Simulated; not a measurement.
The cost of calculations on C2H6Cl4Ge2N2

C2H6Cl4Ge2N2 has 16 atoms, and is taken here with a charge of +1 and with spin multiplicity 2. A run at the PBE0-D4/def2-TZVP level (404 basis functions) took 5.5 s, on one NVIDIA H100 GPU and 2 threads of an AMD EPYC 7R13 (Zen 3). Every run below took under a minute.

Neighbour distances include: Ge–Ge 2.67 Å, Ge–Cl 2.16 to 2.17 Å, Ge–N 1.85 Å, C–N 1.45 Å. Single points, run with an electronic-structure code. Settings: unrestricted.

Method   Basis                       Energy (hartree)  Wall time  Hardware                                            Notes
PBE-D4   def2-TZVP (404 functions)   −6182.57697       3.9 s      1 × NVIDIA H100 + 2 threads, AMD EPYC 7R13 (Zen 3)  no search from other starts; density fitting; started from an earlier run
B3LYP    def2-mTZVP (254 functions)  −6184.24137       58 s       2 threads, AMD EPYC 7R13 (Zen 3)                    also forces
PBE0-D4  def2-TZVP (404 functions)   −6182.82895       5.5 s      1 × NVIDIA H100 + 2 threads, AMD EPYC 7R13 (Zen 3)  no search from other starts; density fitting
ωB97M-V  def2-TZVP (404 functions)   −6183.75608       10 s       1 × NVIDIA H100 + 2 threads, AMD EPYC 7R13 (Zen 3)  no search from other starts; density fitting; started from an earlier run

No ratio to PBE-D4/def2-TZVP is drawn for B3LYP/def2-mTZVP, PBE0-D4/def2-TZVP or ωB97M-V/def2-TZVP, because of different hardware or settings or a start from an earlier run.

The PBE0-D4/def2-TZVP run was launched with:
    dft run in.yaml --threads 2 --pin off --events-out ev --progress --plain --max-ram 31744MiB --backend cuda --devices 0, --max-vram 18GiB

Each time is the wall time of a single run on a shared host, where other jobs can slow it. Other jobs may have used the GPU too. The times of the program are those of a development build of December 2026. Unless noted, its times include a search for a lower state from other starts. Results belong to these settings; their convergence is not shown here.
